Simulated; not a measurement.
# GaSiNH5Cl: results and run times by method

GaSiNH5Cl has 9 atoms, and is taken here as neutral and with spin multiplicity 1. A run at the CCSD(T)/def2-TZVPP level (233 basis functions) needed 1.8 min, on 4 threads of an Arm Neoverse V2. Every run below took under five minutes.

Neighbour distances include: Ga–Cl 2.16 Å, Ga–Si 2.39 Å, Ga–N 1.81 Å, Si–H 1.49 Å. The geometry need not be a minimum. Single points, run with an electronic-structure code. Hardware for each run: 4 threads of an Arm Neoverse V2.

| Method | Basis | Energy (hartree) | Correlation energy (hartree) | HOMO–LUMO gap (eV) | Wall time | Notes |
| --- | --- | --- | --- | --- | --- | --- |
| LDA | def2-TZVPP (233 functions) | −2726.27965 | – | – | 1.1 s |  |
| PBE-D4 | def2-TZVPP (233 functions) | −2731.74150 | – | – | 1.8 s |  |
| B97M-V | def2-TZVPP (233 functions) | −2731.86593 | – | – | 8.0 s |  |
| r²SCAN-D4 | def2-TZVPP (233 functions) | −2732.34206 | – | – | 4.0 s |  |
| HF | STO-3G (46 functions) | −2697.82950 | – | – | 0.20 s |  |
| B3LYP-D4 | def2-TZVPP (233 functions) | −2732.54228 | – | – | 2.6 s |  |
| PBE0-D4 | def2-TZVPP (233 functions) | −2731.85225 | – | 6.46 | 2.9 s |  |
| ωB97M-V | def2-TZVPP (233 functions) | −2732.25857 | – | – | 8.5 s |  |
| B2PLYP | def2-TZVPP (233 functions) | −2731.77742 | – | – | 4.9 s | 20 frozen orbitals |
| MP2 | def2-QZVPP (436 functions) | −2730.29287 | −1.04824 | – | 18 s | 20 frozen orbitals |
| RPA@PBE | def2-TZVPP (233 functions) | −2730.36415 | −1.25395 | – | 4.0 s | 20 frozen orbitals |
| CCSD(T) | def2-TZVPP (233 functions) | −2730.00893 | −0.82899 | – | 1.8 min | 20 frozen orbitals |

At the same numerical settings on the same kind of machine, B2PLYP/def2-TZVPP took about 2.7 times as long as PBE-D4/def2-TZVPP, RPA@PBE/def2-TZVPP about 2.2 times and CCSD(T)/def2-TZVPP about 60 times. No ratio to PBE-D4/def2-TZVPP is drawn for MP2/def2-QZVPP, since the runs differ in settings.

The CCSD(T)/def2-TZVPP run was launched with `dft run in.yaml --threads 4 --pin off --events-out ev --progress --plain --max-ram 9574MiB`.

Each time is the wall time of a single run on a host shared with other jobs, which makes it rough. The program was a development build of December 2026, and later builds may differ in speed. Unless noted, its times include a search for a lower state from other starts. Results belong to these settings; their convergence is not shown here.
